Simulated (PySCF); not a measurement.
What BLYP and ωB97X cost for LuP10

LuP10 has 11 atoms, and is taken here with a charge of +1 and with spin multiplicity 1. A run at the ωB97X level (213 basis functions) needed 42 s in PySCF, on 4 threads of an Arm Neoverse V1, building on an earlier run. Every run below took under a minute.

Neighbour distances: Lu–P 2.91 to 3.05 Å, P–P 2.16 to 2.17 Å. Single points with forces, computed with PySCF 2.14.0. Settings: Lu lcecp-1-SVP with ECP60, P def2-SVP (213 functions); density fitting; 14 f electrons in the core, outside the multiplicity; started from an earlier run. Each one ran with 4 threads of an Arm Neoverse V1.

Method  Energy (hartree)  HOMO–LUMO gap (eV)  Wall time
BLYP    −3452.38111       1.33                19 s
r²SCAN  −3452.21269       1.53                25 s
HF      −3445.75670       7.77                20 s
ωB97X   −3452.30834       6.81                42 s

No ratio to BLYP is drawn for r²SCAN or ωB97X, because of a start from an earlier run.

The ωB97X run was launched with:
    OMP_NUM_THREADS=4 python run.py

Each time is the wall time of a single run on a shared host, where other jobs can slow it. The results hold for the settings shown, and need not be converged.
